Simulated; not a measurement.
Timings for C6H13N: HF and r²SCAN

C6H13N (SMILES CC1CCCN1C) has 20 atoms, and is taken here as neutral and with spin multiplicity 1. A run at the r²SCAN-D4/def2-SVP level (163 basis functions) took 2.0 s, on 4 threads of an Arm Neoverse V1. Every run below took under ten seconds.

Neighbour distances: C–N 1.44 to 1.45 Å, C–C 1.53 to 1.54 Å, C–H 1.09 to 1.10 Å. Single points, run with an electronic-structure code. Each run used 4 threads of an Arm Neoverse V1.

Method     Basis                     Energy (hartree)  Wall time  Notes
r²SCAN-D4  def2-SVP (163 functions)  −290.81304        2.0 s      no search from other starts
HF         STO-3G (48 functions)     −285.78063        0.22 s

No ratio is drawn from the two times, since the runs differ in settings.

The r²SCAN-D4/def2-SVP run was launched with:
    dft run input.yaml --threads 4 --pin off --max-ram 7830MiB --events-out events.jsonl --progress --plain --runs-dir runs

Each time is the wall time of a single run on a shared host, where other jobs can slow it. The times of the program are those of a development build of December 2026. Unless noted, its times include a search for a lower state from other starts. The results hold for the settings shown, and need not be converged.
